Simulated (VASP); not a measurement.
# Ba: results and run times by method

The system is a crystal of composition Ba. A run at the r²SCAN level (4 atoms, 8×8×6 k mesh) took 33 min in VASP, with 1 MPI rank on an Intel Xeon.

Cell: 2 atoms, space group Cmcm, edges of 4.566, 4.566 and 7.431 Å, angles of 90°, 90° and 122.3°, 65.50 Å³ per atom. Single points with forces, stress and fields on a grid, computed with VASP 6.6.1. Settings: plane waves to 520 eV with PAW (Ba_sv); an 11×11×6 k mesh; no spin polarisation. Each one ran with 1 MPI rank on a virtual AMD Turin.

| Method | Gap (eV) | Pressure (GPa) | Largest force (eV/Å) | Wall time |
| --- | --- | --- | --- | --- |
| PBE | none | −0.2 | 0.027 | 4.4 min |
| PBEsol | none | −0.8 | 0.029 | 5.3 min |

No ratio is drawn from the two times, because of possibly different loads on the hosts. A busy host probably lengthened the runs of PBE and PBEsol.

Another cell: 4 atoms, space group Cmcm, edges of 5.746, 5.746 and 6.669 Å, angles of 90°, 90° and 101.4°, 53.97 Å³ per atom. Single point with forces, stress and fields on a grid, computed with VASP 6.6.1. Settings: plane waves to 550 eV with PAW (Ba_sv); an 8×8×6 k mesh; no spin polarisation. r²SCAN took 33 min with 1 MPI rank on an Intel Xeon. Result: no gap, pressure 1.5 GPa, largest force 1.513 eV/Å.

The forces show that the atoms are well away from equilibrium. The time of r²SCAN includes a first step with PBE, which took 8.2 min.

Each step of the r²SCAN run was launched with `mpirun -np 1 vasp_std > vasp.out`.

Each time is the wall time of a single run on a shared host, where other jobs can slow it. The results hold for the settings shown, and need not be converged.
